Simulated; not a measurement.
# What PBE and CCSD(T) cost for C3H10GeO3S

C3H10GeO3S has 18 atoms, and is taken here as neutral and with spin multiplicity 1. A run at the CCSD(T)/def2-TZVPP level needed 18 s, on one NVIDIA H100 GPU and 4 threads of an AMD EPYC 7R13 (Zen 3). Every run below took under a minute.

Neighbour distances include: Ge–S 2.20 Å, Ge–O 1.76 Å, C–O 1.41 Å, S–H 1.35 Å. Single points, computed with an electronic-structure code. Settings: def2-TZVPP. Each run used one NVIDIA H100 GPU and 4 threads of an AMD EPYC 7R13 (Zen 3).

| Method | Energy (hartree) | Dipole (D) | Wall time | Notes |
| --- | --- | --- | --- | --- |
| LDA | −2814.16694 | 0.46 | 2.4 s | also forces |
| PBE-D4 | −2820.55665 | 0.45 | 2.5 s | also forces |
| B97M-V | −2820.87953 | 0.41 | 4.0 s | also forces |
| r²SCAN-D4 | −2821.22129 | 0.47 | 2.8 s | also forces |
| B3LYP-D4 | −2821.53016 | 0.44 | 2.9 s | also forces |
| PBE0-D4 | −2820.65939 | 0.44 | 2.3 s | also forces |
| ωB97M-V | −2821.16487 | 0.42 | 3.5 s | also forces |
| PBE-QIDH | −2820.19317 | – | 2.7 s |  |
| MP2 | −2818.81045 | – | 2.3 s |  |
| CCSD(T) | −2818.93042 | – | 18 s |  |

No ratio to PBE-D4 is drawn for the higher levels, because of different settings or a GPU on a shared host.

Each time is the wall time of a single run on a shared host, where other jobs can slow it. Other jobs may have used the GPU too. The times of the program are those of a development build of December 2026. Unless noted, its times include a search for a lower state from other starts. Results belong to these settings; their convergence is not shown here.
